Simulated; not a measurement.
# What r²SCAN and B3LYP cost for GeH3Cl

GeH3Cl has 5 atoms, and is taken here as neutral and with spin multiplicity 1. A geometry optimisation at the B3LYP-D4/def2-TZVP level (103 basis functions) took 15 s, on 2 threads of an Arm Neoverse V1. Every run below took under a minute.

Neighbour distances at the start: Ge–H 1.59 Å, Cl–H 1.33 Å. No bond of normal length joins GeH2 and HCl, which come within 2.75 Å. Geometry optimisation, computed with an electronic-structure code. Settings: def2-TZVP (103 functions). B3LYP-D4 took 15 s on 2 threads of an Arm Neoverse V1. Result: energy −2539.04527 hartree, dipole 2.39 D.

Neighbour distances at the start: Ge–H 1.58 Å, Cl–H 1.34 Å. No bond of normal length joins GeH2 and HCl, which come within 2.75 Å. Geometry optimisation, computed with an electronic-structure code. Settings: def2-SVP (65 functions). r²SCAN-D4 took 24 s on 1 thread of an Arm Neoverse V2. Result: energy −2538.51062 hartree, dipole 2.73 D.

The B3LYP-D4/def2-TZVP run was launched with `dft run input.yaml --threads 2 --pin off --max-ram 3072MiB --backend cpu --events-out ev --progress --plain --runs-dir out`.

Times are wall-clock times, each measured once on a host shared with other jobs, which makes it rough. The program was a development build of December 2026, and later builds may differ in speed. Unless noted, its times include a search for a lower state from other starts. Results belong to these settings; their convergence is not shown here.
